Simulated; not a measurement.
# Si2N2H8O2: results and run times by method

Si2N2H8O2 (SMILES N[Si](N)(O)O[SiH3]) has 14 atoms, and is taken here as neutral and with spin multiplicity 1. A run at the CCSD(T)/def2-TZVPP level (320 basis functions) finished in 7.0 s, on one NVIDIA H100 GPU and 2 threads of an AMD EPYC 7R13 (Zen 3). Every run below took under ten seconds.

Neighbour distances include: Si–O 1.63 to 1.65 Å, Si–N 1.69 to 1.70 Å, Si–H 1.48 to 1.49 Å, O–H 0.96 Å. Single points, run with an electronic-structure code. Hardware for each run: one NVIDIA H100 GPU and 2 threads of an AMD EPYC 7R13 (Zen 3).

| Method | Basis | Energy (hartree) | Correlation energy (hartree) | HOMO–LUMO gap (eV) | Dipole (D) | Wall time | Notes |
| --- | --- | --- | --- | --- | --- | --- | --- |
| PBE-D4 | def2-TZVPP (320 functions) | −843.51866 | – | 5.45 | 0.63 | 3.0 s | also forces |
| r²SCAN-D4 | def2-TZVPP (320 functions) | −843.93453 | – | 6.26 | 0.63 | 2.7 s | also forces |
| B3LYP-D4 | def2-TZVPP (320 functions) | −844.18370 | – | 7.24 | 0.66 | 2.4 s | also forces |
| PBE0-D4 | def2-TZVPP (320 functions) | −843.58875 | – | 7.77 | – | 2.0 s |  |
| ωB97X-V | def2-TZVPP (320 functions) | −843.94003 | – | 12.20 | – | 3.2 s |  |
| B2PLYP | def2-TZVPP (320 functions) | −843.69751 | – | – | – | 3.0 s | 14 frozen orbitals |
| MP2 | def2-QZVPP (608 functions) | −842.80169 | −1.23329 | – | – | 4.7 s | 14 frozen orbitals |
| CCSD(T) | def2-TZVPP (320 functions) | −842.76361 | −1.22791 | – | – | 7.0 s | 14 frozen orbitals |

No ratio to PBE-D4/def2-TZVPP is drawn for the higher levels, because of different settings or a GPU on a shared host.

The CCSD(T)/def2-TZVPP run was launched with `dft run in.yaml --threads 2 --pin off --events-out ev --progress --plain --max-ram 22528MiB --backend cuda --devices 0, --max-vram 18GiB`.

Each time is the wall time of a single run on a host shared with other jobs, which makes it rough. Other jobs may have used the GPU too. The program was a development build of December 2026, and later builds may differ in speed. Unless noted, its times include a search for a lower state from other starts. Results belong to these settings; their convergence is not shown here.
